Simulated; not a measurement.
# CH2NaPSn: results and run times by method

CH2NaPSn has 6 atoms, and is taken here as neutral and with spin multiplicity 1. A run at the r²SCAN-D4/def2-SVP level (83 basis functions) finished in 1.6 s, on 2 threads of an Arm Neoverse V2. Every run below took under ten seconds.

Neighbour distances include: Sn–P 2.77 Å, Na–Sn 2.97 Å, Sn–C 2.18 Å, Na–P 2.80 Å. Single points, computed with an electronic-structure code. Each one ran with 2 threads of an Arm Neoverse V2.

| Method | Basis | Energy (hartree) | Wall time | Notes |
| --- | --- | --- | --- | --- |
| r²SCAN-D4 | def2-SVP (83 functions) | −757.02415 | 1.6 s | no search from other starts; core potential |
| HF | STO-3G (52 functions) | −6498.51150 | 0.50 s |  |

No cost ratio is given, since the runs differ in settings.

The r²SCAN-D4/def2-SVP run was launched with `dft run input.yaml --threads 2 --pin off --max-ram 4350MiB --events-out events.jsonl --progress --plain --runs-dir runs`.

Times are wall-clock times, each measured once on a shared host, where other jobs can slow it. The program was a development build of December 2026, and later builds may differ in speed. Unless noted, its times include a search for a lower state from other starts. Results belong to these settings; their convergence is not shown here.
